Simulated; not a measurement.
# ZrGe10 at 5 levels of theory: results, times and hardware

ZrGe10 has 11 atoms, and is taken here as neutral and with spin multiplicity 1. A run at the RPA@PBE/def2-TZVP level (520 basis functions) finished in 11 s, on one NVIDIA H100 GPU and 2 threads of an AMD EPYC 7R13 (Zen 3), building on an earlier run. Every run below took under a minute.

Neighbour distances: Zr–Ge 2.68 to 3.27 Å, Ge–Ge 2.47 to 2.92 Å. Single points, run with an electronic-structure code. Settings: def2-TZVP (520 functions); no search from other starts; core potential; started from an earlier run. Hardware for each run: one NVIDIA H100 GPU and 2 threads of an AMD EPYC 7R13 (Zen 3).

| Method | Energy (hartree) | Correlation energy (hartree) | HOMO–LUMO gap (eV) | Dipole (D) | Wall time | Notes |
| --- | --- | --- | --- | --- | --- | --- |
| PBE-D4 | −20814.35463 | – | 0.87 | 2.90 | 6.5 s | density fitting; also forces |
| r²SCAN-D4 | −20817.33147 | – | 1.00 | – | 4.7 s | density fitting |
| PBE0-D4 | −20814.79886 | – | 1.99 | – | 11 s | density fitting |
| MP2 | −20803.21619 | −2.96451 | – | – | 16 s | 90 frozen orbitals |
| RPA@PBE | −20804.04956 | −4.04668 | – | – | 11 s | 90 frozen orbitals |

No ratio to PBE-D4 is drawn for the higher levels, since the runs differ in settings.

The RPA@PBE run was launched with `dft run in.yaml --threads 2 --pin off --events-out ev --progress --plain --max-ram 32768MiB --backend cuda --devices 0, --max-vram 18GiB`.

Times are wall-clock times, each measured once on a shared host, where other jobs can slow it. Other jobs may have used the GPU too. The times of the program are those of a development build of December 2026. Results belong to these settings; their convergence is not shown here.
